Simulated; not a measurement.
# Timings for GaAlSi2H3Cl: HF and r²SCAN

GaAlSi2H3Cl has 8 atoms, and is taken here as neutral and with spin multiplicity 1. A run at the r²SCAN-D4/def2-SVP level (119 basis functions) needed 2.9 s, on 2 threads of an Intel Xeon Platinum 8259CL (Cascade Lake).

Neighbour distances include: Ga–Cl 2.47 Å, Ga–Si 2.67 Å, Al–Cl 2.17 Å, Si–Si 2.25 Å. Single points, computed with an electronic-structure code. Hardware for each run: 2 threads of an Intel Xeon Platinum 8259CL (Cascade Lake).
- r²SCAN-D4 (def2-SVP, 119 functions; no search from other starts): 2.9 s; energy −3207.49116 hartree, HOMO–LUMO gap 1.15 eV
- HF (STO-3G, 57 functions): 5.1 s; energy −3167.30908 hartree

No cost ratio is given, since the runs differ in settings.

The r²SCAN-D4/def2-SVP run was launched with `dft run input.yaml --threads 2 --pin off --max-ram 4350MiB --events-out events.jsonl --progress --plain --runs-dir runs`.

Times are wall-clock times, each measured once on a host shared with other jobs, which makes it rough. The program was a development build of December 2026, and later builds may differ in speed. Unless noted, its times include a search for a lower state from other starts. The results hold for the settings shown, and need not be converged.
